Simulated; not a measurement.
# C5H10BN: results and run times by method

C5H10BN has 17 atoms, and is taken here with a charge of +1 and with spin multiplicity 2. A run at the CCSD(T)/def2-SVP level (148 basis functions) needed 2.9 min, on 4 threads of an Intel Xeon at 2.7 GHz, building on an earlier run. Every run below took under five minutes.

Neighbour distances: C–N 1.18 Å, C–C 1.53 Å, B–C 1.56 to 1.57 Å, C–H 1.11 to 1.12 Å. Single points, run with an electronic-structure code. Settings: unrestricted; no search from other starts. Each run used 4 threads of an Intel Xeon at 2.7 GHz.

| Method | Basis | Energy (hartree) | Correlation energy (hartree) | Wall time | Notes |
| --- | --- | --- | --- | --- | --- |
| PBE-D4 | def2-TZVP (277 functions) | −275.51332 | – | 7.5 s | started from an earlier run |
| LC-ωPBE | def2-TZVP (277 functions) | −275.65153 | – | 20 s | started from an earlier run |
| PBE0-D4 | def2-TZVP (277 functions) | −275.52938 | – | 15 s |  |
| CCSD(T) | def2-SVP (148 functions) | −274.74339 | −1.03205 | 2.9 min | 7 frozen orbitals; started from an earlier run |

No ratio to PBE-D4/def2-TZVP is drawn for LC-ωPBE/def2-TZVP, PBE0-D4/def2-TZVP or CCSD(T)/def2-SVP, because of different settings or a start from an earlier run. ⟨S²⟩ of the unrestricted determinant reaches 1.01, against 0.75 for a pure spin state.

The CCSD(T)/def2-SVP run was launched with `dft run in.yaml --threads 4 --pin off --events-out ev --progress --plain --max-ram 4787MiB`.

Each time is the wall time of a single run on a host shared with other jobs, which makes it rough. The program was a development build of December 2026, and later builds may differ in speed. Results belong to these settings; their convergence is not shown here.
